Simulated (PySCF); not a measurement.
Timings for C4H5FNO: M06-L and ωB97X

C4H5FNO (SMILES CC1(F)OCC1=[N-]) has 12 atoms, and is taken here with a charge of −1 and with spin multiplicity 1. A run at the ωB97X-D3(BJ)/ma-def2-SVP level (151 basis functions) took 10 s in PySCF, on 1 thread of an AMD EPYC 7R43 (Zen 3). Every run below took under a minute.

Neighbour distances include: C–F 1.42 Å, C–O 1.41 to 1.46 Å, C–N 1.23 Å, C–C 1.51 to 1.62 Å. Single points, computed with PySCF 2.14.0 (with in-house routines). Settings: density fitting. Each run used 1 thread of an AMD EPYC 7R43 (Zen 3).

Method        Basis                        Energy (hartree)  HOMO–LUMO gap (eV)  Wall time
M06-L         6-31G* (108 functions)       −385.12950        3.45                11 s
ωB97X-D3(BJ)  ma-def2-SVP (151 functions)  −385.04963        6.94                10 s

No cost ratio is given, since the runs differ in settings. The highest filled level lies above zero in at least one run, where the extra charge is then held only by the finite basis.

Each time is the wall time of a single run on a host shared with other jobs, which makes it rough. The results hold for the settings shown, and need not be converged.
